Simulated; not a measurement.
# The cost of calculations on LiAlSe2

The system is a crystal of composition LiAlSe2. A run at the r²SCAN level (16 atoms, 4×3×4 k mesh) took 8.9 min, on 1 thread of an Intel Xeon Platinum 8259CL (Cascade Lake), building on an earlier run.

Starting cell: 16 atoms, space group Pna2_1, edges of 6.847, 8.275 and 6.555 Å, angles of 90°, 23.21 Å³ per atom. Relaxation of cell and atoms, computed with an electronic-structure code. Settings: plane waves to 420 eV with PAW; a 4×4×4 k mesh; no spin polarisation. PBE took 12 min on 1 thread of an Arm Neoverse N1. Result: relaxed volume 23.79 Å³/atom, gap 3.03 eV.

Another cell: 16 atoms, space group Pna2_1, edges of 6.779, 8.173 and 6.484 Å, angles of 90°, 22.45 Å³ per atom. Single point with forces, stress, DOS, Bader charges, populations and fields on a grid, run with an electronic-structure code. Settings: plane waves to 500 eV with PAW; a 4×3×4 k mesh; no spin polarisation; started from an earlier run. r²SCAN took 8.9 min on 1 thread of an Intel Xeon Platinum 8259CL (Cascade Lake). Result: gap 3.96 eV, pressure 1.6 GPa, largest force 0.089 eV/Å.

The r²SCAN run was launched with `dft run input.yaml --threads 1 --pin off --max-ram 2560MiB --backend cpu --events-out ev --progress --plain --runs-dir out`.

Each time is the wall time of a single run on a shared host, where other jobs can slow it. The times of the program are those of a development build of December 2026. Gaps are read on the k mesh, which can miss the band edges. Results belong to these settings; their convergence is not shown here.
